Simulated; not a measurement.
# What r²SCAN and CCSD(T) cost for C2H5AlB

C2H5AlB has 9 atoms, and is taken here with a charge of +1 and with spin multiplicity 1. A run at the CCSD(T)/def2-TZVP level (160 basis functions) took 23 s, on 2 threads of an Intel Xeon at 2.5 GHz (Skylake/Cascade Lake).

Neighbour distances: Al–C 2.26 Å, B–C 1.43 to 1.50 Å, C–H 1.10 to 1.11 Å. Single points, run with an electronic-structure code. Each one ran with 2 threads of an Intel Xeon at 2.5 GHz (Skylake/Cascade Lake).

| Method | Basis | Energy (hartree) | Correlation energy (hartree) | HOMO–LUMO gap (eV) | Wall time | Notes |
| --- | --- | --- | --- | --- | --- | --- |
| PBE0 | def2-TZVPD (199 functions) | −346.00646 | – | 4.93 | 9.0 s | also forces |
| CCSD(T) | def2-TZVP (160 functions) | −345.55742 | −0.52192 | – | 23 s | 8 frozen orbitals |

No ratio is drawn from the two times, since the runs differ in settings.

Another geometry was used too. Neighbour distances: Al–C 2.15 Å, B–C 1.44 to 1.49 Å, C–H 1.09 to 1.10 Å. Single point, run with an electronic-structure code. Settings: def2-SVP (85 functions); no search from other starts. r²SCAN-D4 took 2.3 s on 2 threads of an Intel Xeon at 2.5 GHz (Skylake/Cascade Lake). Result: energy −345.95744 hartree.

The CCSD(T)/def2-TZVP run was launched with `dft run input.yaml --threads 2 --pin off --max-ram 4350MiB --events-out events.jsonl --progress --plain --runs-dir runs`.

Times are wall-clock times, each measured once on a shared host, where other jobs can slow it. The times of the program are those of a development build of December 2026. Unless noted, its times include a search for a lower state from other starts. Results belong to these settings; their convergence is not shown here.
